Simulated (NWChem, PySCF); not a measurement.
# CH6B2O at 6 levels of theory: results, times and hardware

CH6B2O (SMILES BCOB) has 10 atoms, and is taken here as neutral and with spin multiplicity 1. An NMR calculation at the B3LYP/pcSseg-2 level (228 basis functions) needed 16 s in PySCF, on 1 thread of an Arm Neoverse V1.

Neighbour distances include: C–O 1.41 Å, B–O 1.34 Å, B–C 1.56 Å, C–H 1.11 Å. NMR calculations, computed with PySCF 2.14.0 (with in-house routines). Settings: pcSseg-2 (228 functions); density fitting. Each run used 1 thread of an Arm Neoverse V1.

| Method | Mean C shielding (ppm) | Mean H shielding (ppm) | HOMO–LUMO gap (eV) | Wall time |
| --- | --- | --- | --- | --- |
| LDA | 83.4 | 24.37 | 4.11 | 21 s |
| PBE | 88.6 | 25.06 | 4.33 | 24 s |
| B3LYP | 92.4 | 25.57 | 6.40 | 16 s |
| B97-2 | 99.8 | 25.59 | 6.63 | 16 s |
| PBE0 | 98.1 | 25.33 | 6.86 | 17 s |

On like hardware and at like settings, PBE0 took about 0.68 times as long as PBE. A ratio under one can come from fewer iterations or a quieter host.

Another geometry was used too. Neighbour distances include: C–O 1.42 Å, B–O 1.32 Å, B–C 1.57 Å, C–H 1.10 Å. Single points with forces, computed with NWChem 7.3.0. Hardware for each run: 1 thread of an Intel Xeon 6975P-C (Granite Rapids).

| Method | Basis | Energy (hartree) | HOMO–LUMO gap (eV) | Dipole (D) | Notes |
| --- | --- | --- | --- | --- | --- |
| SVWN5 | 6-311+G** (124 functions) | −165.15153 | 3.87 | 1.86 |  |
| B3LYP | 6-31G* (72 functions) | −166.63961 | 6.29 | 1.86 | Cartesian functions |

The B3LYP/6-31G* run was launched with `python run.py`.

Times are wall-clock times, each measured once on a shared host, where other jobs can slow it. Results belong to these settings; their convergence is not shown here.
